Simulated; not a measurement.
# What HF and r²SCAN cost for CHAlBCu

CHAlBCu (SMILES B#[C][Al+][CuH-]) has 5 atoms, and is taken here as neutral and with spin multiplicity 1. A run at the r²SCAN-D4/def2-SVP level (82 basis functions) finished in 11 s, on 1 thread of an AMD EPYC (Zen 3). Every run below took under a minute.

Neighbour distances: Cu–Al 2.40 Å, Al–C 1.89 Å, B–C 1.33 Å, Cu–H 1.55 Å. Single points, computed with an electronic-structure code. Each run used 1 thread of an AMD EPYC (Zen 3).
- r²SCAN-D4 (def2-SVP, 82 functions; no search from other starts): 11 s; energy −1945.81410 hartree
- HF (STO-3G, 38 functions): 11 s; energy −1921.33397 hartree

No ratio is drawn from the two times, since the runs differ in settings. A busy host probably lengthened the run of HF/STO-3G.

The r²SCAN-D4/def2-SVP run was launched with `dft run input.yaml --threads 1 --pin off --max-ram 2610MiB --events-out events.jsonl --progress --plain --runs-dir runs`.

Times are wall-clock times, each measured once on a host shared with other jobs, which makes it rough. The times of the program are those of a development build of December 2026. Unless noted, its times include a search for a lower state from other starts. The results hold for the settings shown, and need not be converged.
